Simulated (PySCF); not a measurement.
# How long does PBE0 take for C7H7O2?

C7H7O2 (SMILES C=C(C)c1ccc([O-])o1) has 16 atoms, and is taken here with a charge of −1 and with spin multiplicity 1. A TDDFT calculation at the PBE0/def2-SVPD level (242 basis functions) took 45 s in PySCF, on 1 thread of an Arm Neoverse V1.

Neighbour distances: C–O 1.24 to 1.39 Å, C–C 1.35 to 1.51 Å, C–H 1.07 to 1.09 Å. TDDFT calculations with polarisability, run with PySCF 2.14.0 (with in-house routines). Settings: def2-SVPD (242 functions); density fitting. Each one ran with 1 thread of an Arm Neoverse V1.

| Method | Lowest singlet excitation (eV) | HOMO–LUMO gap (eV) | Wall time | Notes |
| --- | --- | --- | --- | --- |
| CAM-B3LYP | 3.49 | 5.82 | 55 s | 1 singlet |
| PBE0 | 3.29 | 3.81 | 45 s | 6 singlets and 2 triplets; also fields on a grid |

No cost ratio is given, since the runs differ in settings.

Times are wall-clock times, each measured once on a shared host, where other jobs can slow it. Results belong to these settings; their convergence is not shown here.
